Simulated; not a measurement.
# The cost of calculations on Cu2H2O2

Cu2H2O2 has 6 atoms, and is taken here with a charge of −1 and with spin multiplicity 2. A run at the PBE0-D4/def2-TZVPD level (194 basis functions) took 16 s, on 2 threads of an Arm Neoverse V2, building on an earlier run.

Neighbour distances: Cu–Cu 2.26 Å, Cu–O 1.99 Å, O–H 0.98 Å. Single points, run with an electronic-structure code. Settings: def2-TZVPD (194 functions); unrestricted; no search from other starts; started from an earlier run. Each run used 2 threads of an Arm Neoverse V2.

| Method | Energy (hartree) | Wall time |
| --- | --- | --- |
| PBE-D4 | −3432.20497 | 7.5 s |
| r²SCAN-D4 | −3432.73961 | 20 s |
| PBE0-D4 | −3432.17471 | 16 s |

No ratio to PBE-D4 is drawn for r²SCAN-D4 or PBE0-D4, because of a start from an earlier run. The highest filled level lies above zero in at least one run, where the extra charge is then held only by the finite basis.

The PBE0-D4 run was launched with `dft run in.yaml --threads 2 --pin off --events-out ev --progress --plain --max-ram 4352MiB`.

Each time is the wall time of a single run on a shared host, where other jobs can slow it. The program was a development build of December 2026, and later builds may differ in speed. Results belong to these settings; their convergence is not shown here.
